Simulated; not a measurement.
C3H2ClFO: results and run times by method

C3H2ClFO (SMILES O=C(Cl)C=CF) has 8 atoms, and is taken here as neutral and with spin multiplicity 3, which need not be its ground state. A run at the PBE0/def2-TZVPD level (255 basis functions) needed 17 s, on 2 threads of an Intel Xeon at 2.7 GHz. Every run below took under a minute.

Neighbour distances include: C–Cl 1.82 Å, C–F 1.33 Å, C–O 1.20 Å, C–C 1.35 to 1.47 Å. Single point, run with an electronic-structure code. Settings: def2-TZVPD (255 functions); unrestricted. PBE0 took 17 s on 2 threads of an Intel Xeon at 2.7 GHz. Result: energy −750.31064 hartree.

Another geometry was used too. Neighbour distances include: C–Cl 1.76 Å, C–F 1.32 Å, C–O 1.19 Å, C–C 1.33 to 1.46 Å. Single point, computed with an electronic-structure code. Settings: def2-SVP (98 functions); unrestricted; no search from other starts. r²SCAN-D4 took 2.3 s on 2 threads of an Intel Xeon at 2.7 GHz. Result: energy −750.09764 hartree.

The PBE0/def2-TZVPD run was launched with:
    dft run input.yaml --threads 2 --pin off --max-ram 4350MiB --events-out events.jsonl --progress --plain --runs-dir runs

Times are wall-clock times, each measured once on a host shared with other jobs, which makes it rough. The times of the program are those of a development build of December 2026. Unless noted, its times include a search for a lower state from other starts. The results hold for the settings shown, and need not be converged.
